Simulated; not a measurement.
# B2SiH4OF at 2 levels of theory: results, times and hardware

B2SiH4OF (SMILES FB[B]O[SiH3]) has 9 atoms, and is taken here as neutral and with spin multiplicity 2. A run at the r²SCAN-D4/def2-SVP level (94 basis functions) needed 2.9 s, on 2 threads of an Arm Neoverse V2.

Neighbour distances include: Si–O 1.63 Å, B–F 1.37 Å, B–O 1.27 Å, B–B 1.55 Å. Single points, run with an electronic-structure code. Settings: unrestricted. Each run used 2 threads of an Arm Neoverse V2.

| Method | Basis | Energy (hartree) | Wall time | Notes |
| --- | --- | --- | --- | --- |
| r²SCAN-D4 | def2-SVP (94 functions) | −516.29837 | 2.9 s | no search from other starts |
| HF | STO-3G (33 functions) | −508.59660 | 0.16 s |  |

No ratio is drawn from the two times, since the runs differ in settings.

The r²SCAN-D4/def2-SVP run was launched with `dft run input.yaml --threads 2 --pin off --max-ram 4350MiB --events-out events.jsonl --progress --plain --runs-dir runs`.

Each time is the wall time of a single run on a shared host, where other jobs can slow it. The times of the program are those of a development build of December 2026. Unless noted, its times include a search for a lower state from other starts. Results belong to these settings; their convergence is not shown here.
